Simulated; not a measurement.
# Timings for MgSe2: PBE, CCSD(T) and more

MgSe2 has 3 atoms, and is taken here with a charge of −1 and with spin multiplicity 2. A run at the CCSD(T)/def2-SVPD level (103 basis functions) needed 39 s, on 4 threads of an Arm Neoverse V1, building on an earlier run. Every run below took under five minutes.

Neighbour distances: Mg–Se 2.38 Å. Single points, run with an electronic-structure code. Settings: unrestricted; no search from other starts; started from an earlier run. Each one ran with 4 threads of an Arm Neoverse V1.

| Method | Basis | Energy (hartree) | Correlation energy (hartree) | Wall time | Notes |
| --- | --- | --- | --- | --- | --- |
| LDA | def2-TZVPD (149 functions) | −4995.55075 | – | 3.1 s |  |
| PBE-D4 | def2-TZVPD (149 functions) | −5002.49299 | – | 6.5 s |  |
| B97M-V | def2-TZVPD (149 functions) | −5002.40733 | – | 67 s |  |
| r²SCAN-D4 | def2-TZVPD (149 functions) | −5003.28662 | – | 29 s |  |
| LC-ωPBE | def2-TZVPD (149 functions) | −5002.57461 | – | 17 s |  |
| PBE0-D4 | def2-TZVPD (149 functions) | −5002.65634 | – | 22 s | also forces |
| r²SCAN0-D4 | def2-TZVPD (149 functions) | −5003.26078 | – | 48 s |  |
| B2PLYP | def2-TZVPD (149 functions) | −5002.50500 | – | 17 s | 19 frozen orbitals |
| MP2 | def2-TZVPD (149 functions) | −5000.14520 | −0.70699 | 8.0 s | 19 frozen orbitals |
| RPA@PBE | def2-TZVPD (149 functions) | −5000.48968 | −1.11417 | 8.0 s | 19 frozen orbitals |
| CCSD(T) | def2-SVPD (103 functions) | −4999.29620 | −0.51891 | 39 s | 19 frozen orbitals |

No ratio to PBE-D4/def2-TZVPD is drawn for the higher levels, because of different settings or a start from an earlier run.

The CCSD(T)/def2-SVPD run was launched with `dft run in.yaml --threads 4 --pin off --events-out ev --progress --plain --max-ram 3916MiB`.

Each time is the wall time of a single run on a host shared with other jobs, which makes it rough. The program was a development build of December 2026, and later builds may differ in speed. The results hold for the settings shown, and need not be converged.
